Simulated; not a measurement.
# The cost of calculations on Sn3Br8

Sn3Br8 has 11 atoms, and is taken here as neutral and with spin multiplicity 3, which need not be its ground state. A run at the r²SCAN-D4/def2-SVP level (334 basis functions) needed 3.0 min, on 4 threads of an Arm Neoverse N1, building on an earlier run. Every run below took under five minutes.

Neighbour distances: Sn–Br 2.51 to 2.97 Å. Single points, run with an electronic-structure code. Settings: def2-SVP (334 functions); unrestricted; no search from other starts; core potential. Each run used 4 threads of an Arm Neoverse N1.
- PBE-D4: 75 s; energy −21230.97331 hartree
- r²SCAN-D4 (started from an earlier run): 3.0 min; energy −21234.21773 hartree

No ratio is drawn from the two times, since the runs differ in settings.

The r²SCAN-D4 run was launched with `dft run in.yaml --threads 4 --pin off --events-out ev --progress --plain --max-ram 6963MiB`.

Each time is the wall time of a single run on a host shared with other jobs, which makes it rough. The times of the program are those of a development build of December 2026. Results belong to these settings; their convergence is not shown here.
